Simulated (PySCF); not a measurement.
# C3H3S2 at 2 levels of theory: results, times and hardware

C3H3S2 (SMILES c1cs[cH+]s1) has 8 atoms, and is taken here with a charge of +1 and with spin multiplicity 1. An NMR calculation at the PBE0/pcSseg-1 level (114 basis functions) took 6.7 s in PySCF, on 1 thread of an Arm Neoverse V1. Every run below took under a minute.

Neighbour distances: C–S 1.67 to 1.71 Å, C–C 1.36 Å, C–H 1.09 to 1.10 Å. NMR calculations, computed with PySCF 2.14.0 (with in-house routines). Settings: density fitting. Each one ran with 1 thread of an Arm Neoverse V1.
- B97-2 (pcSseg-2, 236 functions): 19 s; mean C shielding 17.6 ppm, mean H shielding 21.57 ppm, HOMO–LUMO gap 5.50 eV
- PBE0 (pcSseg-1, 114 functions; also field gradients): 6.7 s; mean C shielding 19.5 ppm, mean H shielding 21.58 ppm, HOMO–LUMO gap 5.82 eV

No cost ratio is given, since the runs differ in settings.

Each time is the wall time of a single run on a host shared with other jobs, which makes it rough. Results belong to these settings; their convergence is not shown here.
